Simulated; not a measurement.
# C2H4ClFSi at 8 levels of theory: results, times and hardware

C2H4ClFSi (SMILES C=C(F)[SiH2]Cl) has 9 atoms, and is taken here as neutral and with spin multiplicity 1. A run at the CCSD(T)/def2-TZVPP level (233 basis functions) took 1.8 min, on 4 threads of an Arm Neoverse V1. Every run below took under five minutes.

Neighbour distances include: Si–Cl 2.05 Å, Si–C 1.87 Å, C–F 1.35 Å, C–C 1.32 Å. Single points, computed with an electronic-structure code. Each one ran with 4 threads of an Arm Neoverse V1.

| Method | Basis | Energy (hartree) | Correlation energy (hartree) | HOMO–LUMO gap (eV) | Dipole (D) | Wall time | Notes |
| --- | --- | --- | --- | --- | --- | --- | --- |
| PBE-D4 | def2-TZVPP (233 functions) | −927.74065 | – | 5.01 | 1.87 | 2.1 s | also forces |
| r²SCAN-D4 | def2-TZVPP (233 functions) | −928.12878 | – | 5.46 | 1.98 | 4.3 s | also forces |
| B3LYP-D4 | def2-TZVPP (233 functions) | −928.32450 | – | 6.75 | 2.04 | 4.2 s | also forces |
| PBE0-D4 | def2-TZVPP (233 functions) | −927.81268 | – | 7.19 | – | 2.8 s |  |
| ωB97X-V | def2-TZVPP (233 functions) | −928.10188 | – | 11.75 | – | 7.0 s |  |
| B2PLYP | def2-TZVPP (233 functions) | −927.89799 | – | – | – | 4.8 s | 13 frozen orbitals |
| MP2 | def2-QZVPP (431 functions) | −927.03523 | −0.94686 | – | – | 17 s | 13 frozen orbitals |
| CCSD(T) | def2-TZVPP (233 functions) | −927.01425 | −0.95556 | – | – | 1.8 min | 13 frozen orbitals |

On like hardware and at like settings, r²SCAN-D4/def2-TZVPP took about 2.0 times as long as PBE-D4/def2-TZVPP, and B3LYP-D4/def2-TZVPP about 1.9 times. No ratio to PBE-D4/def2-TZVPP is drawn for the other higher levels, since the runs differ in settings.

The CCSD(T)/def2-TZVPP run was launched with `dft run in.yaml --threads 4 --pin off --events-out ev --progress --plain --max-ram 10444MiB`.

Each time is the wall time of a single run on a shared host, where other jobs can slow it. The times of the program are those of a development build of December 2026. Unless noted, its times include a search for a lower state from other starts. Results belong to these settings; their convergence is not shown here.
